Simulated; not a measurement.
What BLYP and CCSD(T) cost for CH3AlBrFSi

CH3AlBrFSi has 8 atoms, and is taken here as neutral and with spin multiplicity 1. A run at the CCSD(T)/def2-TZVPP level (236 basis functions) finished in 2.6 min, on 4 threads of an Arm Neoverse V1.

Neighbour distances include: Al–Br 2.51 Å, C–Br 2.02 Å, Al–Si 2.32 Å, Si–F 1.60 Å. Single points, run with an electronic-structure code. Each run used 4 threads of an Arm Neoverse V1.

Method     Basis                       Energy (hartree)  Correlation energy (hartree)  HOMO–LUMO gap (eV)  Dipole (D)  Wall time  Notes
BLYP-D4    def2-TZVPP (236 functions)  −3245.93939       –                             3.21                –           2.6 s
revPBE-D4  def2-TZVPP (236 functions)  −3245.56569       –                             3.22                –           2.4 s
B97M-V     def2-TZVPP (236 functions)  −3245.29992       –                             3.68                –           10 s
r²SCAN-D4  def2-TZVPP (236 functions)  −3245.79671       –                             3.61                1.66        5.5 s      also forces
HSE06-D4   def2-TZVPP (236 functions)  −3245.24153       –                             4.38                –           4.3 s
PBE0-D4    def2-TZVPP (236 functions)  −3245.25608       –                             5.15                –           3.8 s
ωB97X-V    def2-TZVPP (236 functions)  −3245.55586       –                             9.42                –           10 s
PBE-QIDH   def2-TZVPP (236 functions)  −3244.74714       –                             –                   –           7.0 s      21 frozen orbitals
MP2        def2-QZVPP (433 functions)  −3243.72781       −1.25263                      –                   –           23 s       21 frozen orbitals
RPA@PBE    def2-TZVPP (236 functions)  −3243.74089       −1.41048                      –                   –           5.5 s      21 frozen orbitals
CCSD(T)    def2-TZVPP (236 functions)  −3243.35426       −0.95086                      –                   –           2.6 min    21 frozen orbitals

At the same numerical settings on the same kind of machine, PBE-QIDH/def2-TZVPP took about 2.7 times as long as BLYP-D4/def2-TZVPP, RPA@PBE/def2-TZVPP about 2.1 times and CCSD(T)/def2-TZVPP about 61 times. No ratio to BLYP-D4/def2-TZVPP is drawn for r²SCAN-D4/def2-TZVPP or MP2/def2-QZVPP, since the runs differ in settings.

The CCSD(T)/def2-TZVPP run was launched with:
    dft run in.yaml --threads 4 --pin off --events-out ev --progress --plain --max-ram 10444MiB

Times are wall-clock times, each measured once on a host shared with other jobs, which makes it rough. The times of the program are those of a development build of December 2026. Unless noted, its times include a search for a lower state from other starts. The results hold for the settings shown, and need not be converged.
